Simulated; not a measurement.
# Timings for Al3BiSb2: PBE, HSE06 and more

The system is a crystal of composition Al3BiSb2. A run at the HSE06 level (6 atoms, 6×6×2 k mesh) took 57 s, on 4 threads of an Arm Neoverse V2. Every run below took under five minutes.

Cell: 6 atoms, space group P3m1, edges of 4.413, 4.413 and 10.795 Å, angles of 90°, 90° and 120°, 30.34 Å³ per atom. Single points with forces and stress, computed with an electronic-structure code. Settings: no spin polarisation.

| Method | Basis | k mesh | Gap (eV) | Pressure (GPa) | Largest force (eV/Å) | Wall time | Hardware | Notes |
| --- | --- | --- | --- | --- | --- | --- | --- | --- |
| PBE | PAW, 420 eV | 6×6×2 | 0.68 | 1.2 | 0.026 | 1.8 s | 4 threads, Arm Neoverse V2 |  |
| r²SCAN | PAW, 500 eV | 6×6×4 | 1.16 | 0.0 | 0.005 | 9.4 s | 4 threads, Arm Neoverse V1 | also bands on a path |
| HSE06 | PAW, 420 eV | 6×6×2 | 1.34 | −0.2 | 0.013 | 57 s | 4 threads, Arm Neoverse V2 |  |
| PBE0 | PAW, 420 eV | 6×6×2 | 1.91 | −0.4 | 0.014 | 2.3 min | 4 threads, Arm Neoverse V1 | also bands on a path |

On like hardware and at like settings, HSE06 took about 31 times as long as PBE. No ratio to PBE is drawn for r²SCAN or PBE0, since the runs differ in hardware and settings. The gap is 0.66 eV wider with HSE06 than with PBE.

Starting cell: 6 atoms, space group P3m1, edges of 4.450, 4.450 and 10.884 Å, angles of 90°, 90° and 120°, 31.12 Å³ per atom. Relaxation of cell and atoms, run with an electronic-structure code. Settings: plane waves to 500 eV with PAW; a 6×6×2 k mesh; no spin polarisation. r²SCAN took 24 s on 4 threads of an Arm Neoverse V1. Result: relaxed volume 30.34 Å³/atom, gap 1.16 eV.

The HSE06 run was launched with `dft run input.yaml --threads 4 --pin off --max-ram 4608MiB --backend cpu --events-out ev --progress --plain --runs-dir out`.

Times are wall-clock times, each measured once on a host shared with other jobs, which makes it rough. The program was a development build of December 2026, and later builds may differ in speed. Gaps are read on the k mesh, which can miss the band edges. The results hold for the settings shown, and need not be converged.
